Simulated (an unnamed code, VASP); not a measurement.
TlO3I: results and run times by method

The system is a crystal of composition TlO3I. A relaxation of cell and atoms at the r²SCAN+rVV10 level (10 atoms, 6×6×6 k mesh) needed 1.9 min in the unnamed code, on 4 threads of an Arm Neoverse V2.

Starting cell: 10 atoms, space group R-3, edges of 7.020 Å, angles of 51.1°, 19.31 Å³ per atom. Relaxation of cell and atoms, run with the unnamed code. Settings: plane waves to 500 eV with PAW; a 6×6×6 k mesh; no spin polarisation. r²SCAN+rVV10 took 1.9 min on 4 threads of an Arm Neoverse V2. Result: relaxed volume 19.25 Å³/atom, gap 3.05 eV.

The cell is the same as at the start above. Single point with forces and stress, computed with VASP 6.6.1. Settings: plane waves to 600 eV with PAW (I, O, Tl_d); a 4×4×4 k mesh; no spin polarisation; PBEsol. Result: gap 2.58 eV, pressure −0.2 GPa, largest force 0.058 eV/Å.

The r²SCAN+rVV10 run was launched with:
    dft run input.yaml --threads 4 --pin off --max-ram 4608MiB --backend cpu --events-out ev --progress --plain --runs-dir out

Each time is the wall time of a single run on a host shared with other jobs, which makes it rough. The unnamed code was a development build of December 2026, and later builds may differ in speed. Gaps are read on the k mesh, which can miss the band edges. Results belong to these settings; their convergence is not shown here.
